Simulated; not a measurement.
How long does r²SCAN take for C3H5ClGeN2?

C3H5ClGeN2 (SMILES Clc1cn[nH][c]1[GeH3]) has 12 atoms, and is taken here as neutral and with spin multiplicity 1. A run at the r²SCAN-D4/def2-SVP level (145 basis functions) finished in 5.7 s, on 2 threads of an Intel Xeon at 2.5 GHz (Skylake/Cascade Lake). Every run below took under ten seconds.

Neighbour distances include: Ge–C 1.93 Å, C–Cl 1.71 Å, N–N 1.33 Å, C–N 1.32 to 1.35 Å. Single points, computed with an electronic-structure code. Each run used 2 threads of an Intel Xeon at 2.5 GHz (Skylake/Cascade Lake).

Method     Basis                     Energy (hartree)  HOMO–LUMO gap (eV)  Wall time  Notes
r²SCAN-D4  def2-SVP (145 functions)  −2763.26988       5.21                5.7 s      no search from other starts
HF         STO-3G (57 functions)     −2728.92698       –                   1.2 s

No cost ratio is given, since the runs differ in settings.

The r²SCAN-D4/def2-SVP run was launched with:
    dft run input.yaml --threads 2 --pin off --max-ram 5220MiB --events-out events.jsonl --progress --plain --runs-dir runs

Each time is the wall time of a single run on a host shared with other jobs, which makes it rough. The times of the program are those of a development build of December 2026. Unless noted, its times include a search for a lower state from other starts. Results belong to these settings; their convergence is not shown here.
